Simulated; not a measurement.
# What PBE and PBE0 cost for B7P7

B7P7 has 14 atoms, and is taken here as neutral and with spin multiplicity 3, which need not be its ground state. A run at the PBE0-D4/def2-TZVP level (476 basis functions) needed 14 s, on one NVIDIA H100 GPU and 2 threads of an AMD EPYC 7R13 (Zen 3).

Neighbour distances: P–P 2.24 to 2.29 Å, B–P 1.79 to 2.11 Å, B–B 1.70 to 1.94 Å. Single points, run with an electronic-structure code. Settings: def2-TZVP (476 functions); unrestricted; no search from other starts; density fitting. Hardware for each run: one NVIDIA H100 GPU and 2 threads of an AMD EPYC 7R13 (Zen 3).
- PBE-D4 (started from an earlier run): 7.5 s; energy −2562.27965 hartree
- PBE0-D4: 14 s; energy −2562.47248 hartree

No cost ratio is given, since the runs differ in settings.

The PBE0-D4 run was launched with `dft run in.yaml --threads 2 --pin off --events-out ev --progress --plain --max-ram 22528MiB --backend cuda --devices 0, --max-vram 18GiB`.

Times are wall-clock times, each measured once on a host shared with other jobs, which makes it rough. Other jobs may have used the GPU too. The program was a development build of December 2026, and later builds may differ in speed. The results hold for the settings shown, and need not be converged.
